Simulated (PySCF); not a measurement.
# Timings for C2H6B2F2: PBE, B3LYP and more

C2H6B2F2 (SMILES CBCB(F)F) has 12 atoms, and is taken here as neutral and with spin multiplicity 1. An NMR calculation at the B3LYP/pcSseg-2 level (300 basis functions) needed 41 s in PySCF, on 1 thread of an Arm Neoverse V1. Every run below took under a minute.

Neighbour distances: B–F 1.32 Å, B–C 1.56 to 1.57 Å, C–H 1.10 to 1.11 Å, B–H 1.21 Å. NMR calculations, run with PySCF 2.14.0 (with in-house routines). Settings: pcSseg-2 (300 functions); density fitting. Hardware for each run: 1 thread of an Arm Neoverse V1.

| Method | Mean C shielding (ppm) | Mean H shielding (ppm) | HOMO–LUMO gap (eV) | Wall time |
| --- | --- | --- | --- | --- |
| KT2 | 157.7 | 28.58 | 5.29 | 53 s |
| PBE | 153.4 | 28.50 | 5.25 | 52 s |
| B3LYP | 155.6 | 28.88 | 7.22 | 41 s |
| BHandHLYP | 162.5 | 29.04 | 10.04 | 41 s |
| PBE0 | 160.0 | 28.67 | 7.63 | 40 s |

On like hardware and at like settings, PBE0 took about 0.77 times as long as PBE. A ratio under one can come from fewer iterations or a quieter host.

Times are wall-clock times, each measured once on a shared host, where other jobs can slow it. Results belong to these settings; their convergence is not shown here.
